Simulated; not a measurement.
How long does RPA@PBE take for Sn2Se3?

Sn2Se3 has 5 atoms, and is taken here with a charge of −1 and with spin multiplicity 2. A run at the RPA@PBE/def2-TZVPD level (283 basis functions) finished in 31 s, on 4 threads of an Arm Neoverse V1, building on an earlier run. Every run below took under a minute.

Neighbour distances: Sn–Sn 3.06 Å, Sn–Se 2.70 to 2.71 Å. Single points, computed with an electronic-structure code. Settings: unrestricted; no search from other starts. Each run used 4 threads of an Arm Neoverse V1.

Method     Basis                       Energy (hartree)  Correlation energy (hartree)  Wall time  Notes
BLYP-D4    def2-TZVPD (283 functions)  −7633.60280       –                             30 s       core potential; started from an earlier run
PBE-D4     def2-TZVPD (283 functions)  −7632.50724       –                             14 s       core potential; started from an earlier run; also forces
r²SCAN-D4  def2-TZVPD (283 functions)  −7633.70185       –                             28 s       core potential; started from an earlier run
HF         STO-3G (108 functions)      −19047.42803      –                             4.5 s
PBE0-D4    def2-TZVPD (283 functions)  −7632.73944       –                             26 s       core potential; started from an earlier run
B2PLYP     def2-TZVPD (283 functions)  −7632.01595       –                             38 s       35 frozen orbitals; core potential; started from an earlier run
MP2        def2-TZVPD (283 functions)  −7627.94000       −1.44638                      36 s       35 frozen orbitals; core potential; started from an earlier run
RPA@PBE    def2-TZVPD (283 functions)  −7628.43181       −2.03163                      31 s       35 frozen orbitals; core potential; started from an earlier run

No ratio to PBE-D4/def2-TZVPD is drawn for the higher levels, since the runs differ in settings. The highest filled level lies above zero in at least one run, where the extra charge is then held only by the finite basis.

The RPA@PBE/def2-TZVPD run was launched with:
    dft run in.yaml --threads 4 --pin off --events-out ev --progress --plain --max-ram 4787MiB

Times are wall-clock times, each measured once on a shared host, where other jobs can slow it. The program was a development build of December 2026, and later builds may differ in speed. The results hold for the settings shown, and need not be converged.
